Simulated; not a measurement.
# What r²SCAN and CCSD(T) cost for C4H5BOS

C4H5BOS (SMILES Bc1cscc1O) has 12 atoms, and is taken here as neutral and with spin multiplicity 1. A run at the CCSD(T)/def2-SVP level (127 basis functions) took 56 s, on 2 threads of an Intel Xeon at 2.5 GHz (Skylake/Cascade Lake). Every run below took under a minute.

Neighbour distances include: C–S 1.71 to 1.74 Å, C–O 1.35 Å, C–C 1.39 to 1.45 Å, B–C 1.53 Å. Single points, run with an electronic-structure code. Each one ran with 2 threads of an Intel Xeon at 2.5 GHz (Skylake/Cascade Lake).
- MP2 (def2-TZVPP, 298 functions; 11 frozen orbitals): 41 s; energy −652.67358 hartree, correlation energy −1.14071 hartree
- CCSD(T) (def2-SVP, 127 functions; 11 frozen orbitals): 56 s; energy −652.10527 hartree, correlation energy −1.00254 hartree

No cost ratio is given, since the runs differ in settings.

Another geometry was used too. Neighbour distances include: C–S 1.71 to 1.73 Å, C–O 1.35 Å, C–C 1.36 to 1.44 Å, B–C 1.53 Å. Single point, computed with an electronic-structure code. Settings: def2-SVP (127 functions); no search from other starts. r²SCAN-D4 took 11 s on 2 threads of an Intel Xeon at 2.5 GHz (Skylake/Cascade Lake). Result: energy −653.18232 hartree, HOMO–LUMO gap 3.28 eV.

The CCSD(T)/def2-SVP run was launched with `dft run input.yaml --threads 2 --pin off --max-ram 5220MiB --events-out events.jsonl --progress --plain --runs-dir runs`.

Times are wall-clock times, each measured once on a host shared with other jobs, which makes it rough. The times of the program are those of a development build of December 2026. Unless noted, its times include a search for a lower state from other starts. Results belong to these settings; their convergence is not shown here.
